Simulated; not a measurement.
# The cost of calculations on CH3ClSi2

CH3ClSi2 has 7 atoms, and is taken here as neutral and with spin multiplicity 1. A run at the r²SCAN-D4/def2-SVP level (83 basis functions) finished in 1.8 s, on 2 threads of an Arm Neoverse V2.

Neighbour distances: Si–Cl 2.12 Å, Si–C 1.90 to 1.93 Å, Si–H 1.50 Å, C–H 1.09 Å. Single points, run with an electronic-structure code. Each run used 2 threads of an Arm Neoverse V2.

| Method | Basis | Energy (hartree) | Wall time | Notes |
| --- | --- | --- | --- | --- |
| r²SCAN-D4 | def2-SVP (83 functions) | −1078.58233 | 1.8 s | no search from other starts |
| HF | STO-3G (35 functions) | −1064.90145 | 0.16 s |  |

No cost ratio is given, since the runs differ in settings.

The r²SCAN-D4/def2-SVP run was launched with `dft run input.yaml --threads 2 --pin off --max-ram 4350MiB --events-out events.jsonl --progress --plain --runs-dir runs`.

Times are wall-clock times, each measured once on a shared host, where other jobs can slow it. The times of the program are those of a development build of December 2026. Unless noted, its times include a search for a lower state from other starts. Results belong to these settings; their convergence is not shown here.
